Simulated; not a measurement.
What r²SCAN and HSE06 cost for LiW16Se32

The system is a slab of composition LiW16Se32. A run at the HSE06 level (49 atoms, 1×1×1 k mesh) took 83 s, on one NVIDIA H100 GPU and 11 threads of an AMD EPYC 7R13 (Zen 3). Every run below took under five minutes.

Cell: 49 atoms, edges of 13.081, 13.081 and 18.000 Å, angles of 90°, 90° and 120°. Single points with forces, populations and analysis of states, computed with an electronic-structure code. Settings: a 1×1×1 k mesh; spin-polarised. Each one ran with one NVIDIA H100 GPU and 11 threads of an AMD EPYC 7R13 (Zen 3).

Method  Basis        Gap (eV)  Largest force (eV/Å)  Net moment (μB)  Wall time  Notes
r²SCAN  PAW, 500 eV  0.23      0.166                 1.00             16 s       also fields on a grid
HSE06   PAW, 420 eV  –         0.271                 –                83 s

No ratio is drawn from the two times, since the runs differ in settings. At one k point in this cell, the results of HSE06 may be off.

The HSE06 run was launched with:
    dft run in.yaml --threads 11 --pin off --max-ram 112100MiB --runs-dir r --events-out ev --progress --plain --backend cuda --devices 0, --max-vram 75GiB

Each time is the wall time of a single run on a shared host, where other jobs can slow it. Other jobs may have used the GPU too. The times of the program are those of a development build of December 2026. With spin, its times can include a search for a lower state. Gaps lie between the cell's highest filled and lowest empty level on the k mesh. The results hold for the settings shown, and need not be converged.
